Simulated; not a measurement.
# How long does r²SCAN take for Zn16SeO15?

The system is a periodic cell of composition Zn16SeO15. A run at the r²SCAN level (32 atoms, 6×6×4 k mesh) finished in 36 s, on 8 threads of an Intel Xeon 6975P-C (Granite Rapids). Every run below took under five minutes.

Cell: 32 atoms, space group P3m1, edges of 6.545, 6.545 and 10.593 Å, angles of 90°, 90° and 120°, 12.28 Å³ per atom. Single points with forces, stress and bands on a path, run with an electronic-structure code. Settings: a 6×6×4 k mesh; no spin polarisation. Each run used 8 threads of an Intel Xeon 6975P-C (Granite Rapids).

| Method | Basis | Gap (eV) | Pressure (GPa) | Largest force (eV/Å) | Wall time | Notes |
| --- | --- | --- | --- | --- | --- | --- |
| PBEsol | PAW, 420 eV | 0.16 | 0.0 | 0.001 | 65 s |  |
| r²SCAN | PAW, 500 eV | 0.68 | 0.5 | 0.058 | 36 s | also fields on a grid |

No cost ratio is given, since the runs differ in settings.

The r²SCAN run was launched with `dft run input.yaml --threads 8 --pin off --max-ram 22528MiB --backend cpu --events-out ev --progress --plain --runs-dir out`.

Times are wall-clock times, each measured once on a shared host, where other jobs can slow it. The times of the program are those of a development build of December 2026. Gaps are read on the k mesh, which can miss the band edges. Results belong to these settings; their convergence is not shown here.
